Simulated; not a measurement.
# Ir3 at 8 levels of theory: results, times and hardware

Ir3 has 3 atoms, and is taken here as neutral and with spin multiplicity 4, which need not be its ground state. A run at the RPA@PBE/def2-TZVP level (120 basis functions) needed 4.1 s, on 4 threads of an Arm Neoverse V2, building on an earlier run. Every run below took under a minute.

Neighbour distances: Ir–Ir 2.36 Å. Single points, run with an electronic-structure code. Settings: def2-TZVP (120 functions); unrestricted; core potential; started from an earlier run. Each one ran with 4 threads of an Arm Neoverse V2.

| Method | Energy (hartree) | Correlation energy (hartree) | Wall time | Notes |
| --- | --- | --- | --- | --- |
| LDA | −312.55023 | – | 1.2 s | no search from other starts |
| PBE-D4 | −313.13787 | – | 2.6 s | no search from other starts |
| r²SCAN-D4 | −313.11570 | – | 7.0 s | no search from other starts |
| HF | −310.28988 | – | 12 s | no search from other starts |
| LC-ωPBE | −312.91365 | – | 16 s | no search from other starts |
| PBE0-D4 | −312.91946 | – | 12 s |  |
| PBE-QIDH | −312.38979 | – | 50 s | no frozen orbitals; no search from other starts |
| RPA@PBE | −311.91761 | −1.79763 | 4.1 s | no frozen orbitals; no search from other starts |

No ratio to PBE-D4 is drawn for the higher levels, because of different settings or a start from an earlier run. ⟨S²⟩ of the unrestricted determinant reaches 5.90, against 3.75 for a pure spin state.

The RPA@PBE run was launched with `dft run in.yaml --threads 4 --pin off --events-out ev --progress --plain --max-ram 3916MiB`.

Each time is the wall time of a single run on a host shared with other jobs, which makes it rough. The times of the program are those of a development build of December 2026. Unless noted, its times include a search for a lower state from other starts. Results belong to these settings; their convergence is not shown here.
